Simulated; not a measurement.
# How long does MP2 take for VNH3SOCl?

VNH3SOCl has 8 atoms, and is taken here with a charge of +1 and with spin multiplicity 2. A run at the MP2/def2-QZVPP level (437 basis functions) needed 45 s, on one NVIDIA H100 GPU and 2 threads of an AMD EPYC 7R13 (Zen 3). Every run below took under five minutes.

Neighbour distances include: V–Cl 2.17 Å, V–S 1.99 Å, V–O 1.75 Å, V–N 1.80 Å. Single points, computed with an electronic-structure code. Settings: unrestricted.

| Method | Basis | Energy (hartree) | Correlation energy (hartree) | Wall time | Hardware | Notes |
| --- | --- | --- | --- | --- | --- | --- |
| PBE-D4 | def2-TZVPP (252 functions) | −1933.40808 | – | 24 s | 2 threads, AMD EPYC 7R13 (Zen 3) |  |
| r²SCAN-D4 | def2-TZVPP (252 functions) | −1933.95819 | – | 62 s | 2 threads, AMD EPYC 7R13 (Zen 3) |  |
| B3LYP-D4 | def2-TZVPP (252 functions) | −1934.13683 | – | 58 s | 2 threads, AMD EPYC 7R13 (Zen 3) |  |
| PBE0-D4 | def2-TZVPP (252 functions) | −1933.42333 | – | 51 s | 2 threads, AMD EPYC 7R13 (Zen 3) |  |
| ωB97M-V | def2-TZVPP (252 functions) | −1933.88764 | – | 2.2 min | 2 threads, AMD EPYC 7R13 (Zen 3) |  |
| B2PLYP | def2-TZVPP (252 functions) | −1933.56221 | – | 3.9 min | 2 threads, AMD EPYC 7R13 (Zen 3) | 17 frozen orbitals |
| MP2 | def2-QZVPP (437 functions) | −1932.17664 | −1.32222 | 45 s | 1 × NVIDIA H100 + 2 threads, AMD EPYC 7R13 (Zen 3) | 17 frozen orbitals |

No ratio to PBE-D4/def2-TZVPP is drawn for the higher levels, because of different hardware or settings or searches for a lower state. ⟨S²⟩ of the unrestricted determinant reaches 2.39, against 0.75 for a pure spin state.

The MP2/def2-QZVPP run was launched with `dft run in.yaml --threads 2 --pin off --events-out ev --progress --plain --max-ram 22528MiB --backend cuda --devices 0, --max-vram 18GiB`.

Times are wall-clock times, each measured once on a shared host, where other jobs can slow it. Other jobs may have used the GPU too. The program was a development build of December 2026, and later builds may differ in speed. Unless noted, its times include a search for a lower state from other starts. Results belong to these settings; their convergence is not shown here.
